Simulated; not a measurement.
# BSi23: results and run times by method

The system is a supercell of composition BSi23 with a charge of −1 per cell. A run at the HSE06 level (24 atoms, 1×1×1 shifted k mesh) needed 4.7 s, on one NVIDIA H100 GPU and 4 threads of an AMD EPYC 7R13 (Zen 3). Every run below took under ten seconds.

Cell: 24 atoms, edges of 7.683, 7.683 and 11.525 Å, angles of 60°, 20.04 Å³ per atom. Single points with forces, populations and analysis of states, run with an electronic-structure code. Settings: a 1×1×1 shifted k mesh; no spin polarisation; symmetry off.

| Method | Basis | Gap (eV) | Largest force (eV/Å) | Wall time | Hardware |
| --- | --- | --- | --- | --- | --- |
| r²SCAN | PAW, 500 eV | 1.29 | 0.137 | 9.7 s | 4 threads, AMD EPYC 7R13 (Zen 3) |
| HSE06 | PAW, 420 eV | – | 0.131 | 4.7 s | 1 × NVIDIA H100 + 4 threads, AMD EPYC 7R13 (Zen 3) |

No ratio is drawn from the two times, since the runs differ in hardware and settings. At one k point in this cell, the results of HSE06 may be off.

The HSE06 run was launched with `dft run in.yaml --threads 4 --pin off --max-ram 42750MiB --runs-dir r --events-out ev --progress --plain --backend cuda --devices 0, --max-vram 37GiB`.

Each time is the wall time of a single run on a host shared with other jobs, which makes it rough. Other jobs may have used the GPU too. The program was a development build of December 2026, and later builds may differ in speed. Gaps lie between the cell's highest filled and lowest empty level on the k mesh. The 1×1×1 mesh is coarse, and a denser one would cost more. Results belong to these settings; their convergence is not shown here.
